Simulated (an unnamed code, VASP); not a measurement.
TlH at 3 levels of theory: results, times and hardware

The system is a crystal of composition TlH. A run at the HSE06 level (2 atoms, 4×4×4 k mesh) finished in 6.3 s in the unnamed code, on 4 threads of an Arm Neoverse N1.

Cell: 2 atoms, space group Fm-3m, edges of 3.735 Å, angles of 60°, 18.42 Å³ per atom. Single points, computed with the unnamed code. Settings: no spin polarisation.

Method  Basis        k mesh  Gap (eV)  Pressure (GPa)  Wall time  Hardware                    Notes
PBE     PAW, 420 eV  6×6×6   none      2.0             0.56 s     4 threads, Arm Neoverse N1  also forces and stress
r²SCAN  PAW, 500 eV  6×6×6   none      –               2.7 s      4 threads, Arm Neoverse V2  also bands on a path and Wannier functions
HSE06   PAW, 420 eV  4×4×4   none      0.0             6.3 s      4 threads, Arm Neoverse N1  also forces and stress

No ratio to PBE is drawn for r²SCAN or HSE06, since the runs differ in hardware or settings.

Starting cell: 2 atoms, space group Fm-3m, edges of 3.763 Å, angles of 60°, 18.85 Å³ per atom. Relaxation of cell and atoms, computed with VASP 6.6.1. Settings: plane waves to 550 eV with PAW (H, Tl_d); an 8×8×8 k mesh; no spin polarisation. r²SCAN result: relaxed volume 18.41 Å³/atom, no gap.

The HSE06 run was launched with:
    dft run input.yaml --threads 4 --pin off --max-ram 3686MiB --backend cpu --events-out ev --progress --plain --runs-dir out

Each time is the wall time of a single run on a shared host, where other jobs can slow it. The unnamed code was a development build of December 2026, and later builds may differ in speed. The 4×4×4 mesh is coarse, and a denser one would cost more. The results hold for the settings shown, and need not be converged.
